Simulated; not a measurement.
# How long does CCSD(T) take for C5H6N2O2?

C5H6N2O2 (SMILES COc1cnn(C=O)c1) has 15 atoms, and is taken here as neutral and with spin multiplicity 1. A run at the CCSD(T)/def2-SVP level (156 basis functions) took 2.6 min, on 2 threads of an Arm Neoverse V1. Every run below took under five minutes.

Neighbour distances include: C–O 1.20 to 1.40 Å, N–N 1.34 Å, C–N 1.31 to 1.39 Å, C–C 1.38 to 1.43 Å. Single points, run with an electronic-structure code. Each run used 2 threads of an Arm Neoverse V1.
- MP2 (def2-TZVPP, 363 functions; 9 frozen orbitals): 29 s; energy −453.24233 hartree, correlation energy −1.65670 hartree
- CCSD(T) (def2-SVP, 156 functions; 9 frozen orbitals): 2.6 min; energy −452.49918 hartree, correlation energy −1.43423 hartree

No ratio is drawn from the two times, since the runs differ in settings.

Another geometry was used too. Neighbour distances include: C–O 1.20 to 1.41 Å, N–N 1.34 Å, C–N 1.31 to 1.38 Å, C–C 1.37 to 1.43 Å. Single point, run with an electronic-structure code. Settings: def2-SVP (156 functions); no search from other starts. r²SCAN-D4 took 5.1 s on 2 threads of an Arm Neoverse V1. Result: energy −453.47317 hartree, HOMO–LUMO gap 3.72 eV.

The CCSD(T)/def2-SVP run was launched with `dft run input.yaml --threads 2 --pin off --max-ram 5220MiB --events-out events.jsonl --progress --plain --runs-dir runs`.

Each time is the wall time of a single run on a shared host, where other jobs can slow it. The program was a development build of December 2026, and later builds may differ in speed. Unless noted, its times include a search for a lower state from other starts. Results belong to these settings; their convergence is not shown here.
